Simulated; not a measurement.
What r²SCAN and CCSD(T) cost for C5HF3N2O

C5HF3N2O (SMILES N#Cc1coc(C(F)(F)F)n1) has 12 atoms, and is taken here as neutral and with spin multiplicity 1. A run at the CCSD(T)/def2-SVP level (159 basis functions) finished in 3.2 min, on 2 threads of an Arm Neoverse V2. Every run below took under five minutes.

Neighbour distances include: C–F 1.34 to 1.35 Å, C–O 1.36 to 1.37 Å, C–N 1.17 to 1.39 Å, C–C 1.38 to 1.51 Å. Single points, computed with an electronic-structure code. Each one ran with 2 threads of an Arm Neoverse V2.

Method   Basis                       Energy (hartree)  Correlation energy (hartree)  Wall time  Notes
MP2      def2-TZVPP (355 functions)  −674.34908        −2.11648                      27 s       11 frozen orbitals
CCSD(T)  def2-SVP (159 functions)    −673.18319        −1.75702                      3.2 min    11 frozen orbitals

No ratio is drawn from the two times, since the runs differ in settings.

Another geometry was used too. Neighbour distances include: C–F 1.33 to 1.34 Å, C–O 1.34 Å, C–N 1.14 to 1.37 Å, C–C 1.37 to 1.50 Å. Single point, computed with an electronic-structure code. Settings: def2-SVP (159 functions); no search from other starts. r²SCAN-D4 took 5.1 s on 2 threads of an Arm Neoverse V2. Result: energy −674.51818 hartree, HOMO–LUMO gap 4.88 eV.

The CCSD(T)/def2-SVP run was launched with:
    dft run input.yaml --threads 2 --pin off --max-ram 5220MiB --events-out events.jsonl --progress --plain --runs-dir runs

Times are wall-clock times, each measured once on a host shared with other jobs, which makes it rough. The program was a development build of December 2026, and later builds may differ in speed. Unless noted, its times include a search for a lower state from other starts. Results belong to these settings; their convergence is not shown here.
